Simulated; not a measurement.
How long does MP2 take for Si2NHOF?

Si2NHOF has 6 atoms, and is taken here as neutral and with spin multiplicity 2. A run at the MP2/def2-TZVPP level (191 basis functions) needed 86 s, on 1 thread of an Intel Xeon at 2.5 GHz (Skylake/Cascade Lake). Every run below took under five minutes.

Neighbour distances include: Si–Si 2.28 Å, Si–F 1.61 Å, Si–O 1.68 to 1.76 Å, Si–N 1.66 to 1.75 Å. Single points, computed with an electronic-structure code. Settings: unrestricted. Each run used 1 thread of an Intel Xeon at 2.5 GHz (Skylake/Cascade Lake).

Method   Basis                       Energy (hartree)  Correlation energy (hartree)  Dipole (D)  Wall time  Notes
PBE0     def2-TZVPD (212 functions)  −809.12887        –                             2.63        50 s       also forces
MP2      def2-TZVPP (191 functions)  −808.29251        −0.88770                      –           86 s       13 frozen orbitals
CCSD(T)  def2-SVP (83 functions)     −807.61224        −0.73342                      –           51 s       13 frozen orbitals

No ratio to PBE0/def2-TZVPD is drawn for MP2/def2-TZVPP or CCSD(T)/def2-SVP, since the runs differ in settings.

Another geometry was used too. Neighbour distances include: Si–Si 2.38 Å, Si–F 1.60 Å, Si–O 1.64 to 1.74 Å, Si–N 1.70 to 1.74 Å. Single point, computed with an electronic-structure code. Settings: def2-SVP (83 functions); unrestricted; no search from other starts. r²SCAN-D4 took 10 s on 1 thread of an Intel Xeon at 2.5 GHz (Skylake/Cascade Lake). Result: energy −808.93528 hartree.

The MP2/def2-TZVPP run was launched with:
    dft run input.yaml --threads 1 --pin off --max-ram 2610MiB --events-out events.jsonl --progress --plain --runs-dir runs

Each time is the wall time of a single run on a host shared with other jobs, which makes it rough. The times of the program are those of a development build of December 2026. Unless noted, its times include a search for a lower state from other starts. The results hold for the settings shown, and need not be converged.
